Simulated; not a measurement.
The cost of calculations on Ga2Te2

Ga2Te2 has 4 atoms, and is taken here as neutral and with spin multiplicity 3, which need not be its ground state. A run at the CCSD(T)/def2-SVP level (116 basis functions) took 33 s, on 4 threads of an Intel Xeon 6975P-C (Granite Rapids), building on an earlier run. Every run below took under a minute.

Neighbour distances: Ga–Te 2.71 Å. Single points, computed with an electronic-structure code. Settings: unrestricted; no search from other starts; core potential; started from an earlier run. Each run used 4 threads of an Intel Xeon 6975P-C (Granite Rapids).

Method        Basis                      Energy (hartree)  Correlation energy (hartree)  Wall time  Notes
PBE-D4        def2-TZVP (196 functions)  −4385.28764       –                             1.9 s
r²SCAN-D4     def2-TZVP (196 functions)  −4386.05223       –                             5.0 s
CAM-B3LYP-D4  def2-TZVP (196 functions)  −4386.07723       –                             8.5 s
PBE0-D4       def2-TZVP (196 functions)  −4385.38570       –                             4.8 s
r²SCAN0-D4    def2-TZVP (196 functions)  −4385.93948       –                             7.5 s
MP2           def2-TZVP (196 functions)  −4381.91627       −1.31995                      19 s       26 frozen orbitals
CCSD(T)       def2-SVP (116 functions)   −4380.73036       −0.65110                      33 s       26 frozen orbitals

No ratio to PBE-D4/def2-TZVP is drawn for the higher levels, because of different settings or a start from an earlier run.

The CCSD(T)/def2-SVP run was launched with:
    dft run in.yaml --threads 4 --pin off --events-out ev --progress --plain --max-ram 4787MiB

Each time is the wall time of a single run on a host shared with other jobs, which makes it rough. The times of the program are those of a development build of December 2026. Results belong to these settings; their convergence is not shown here.
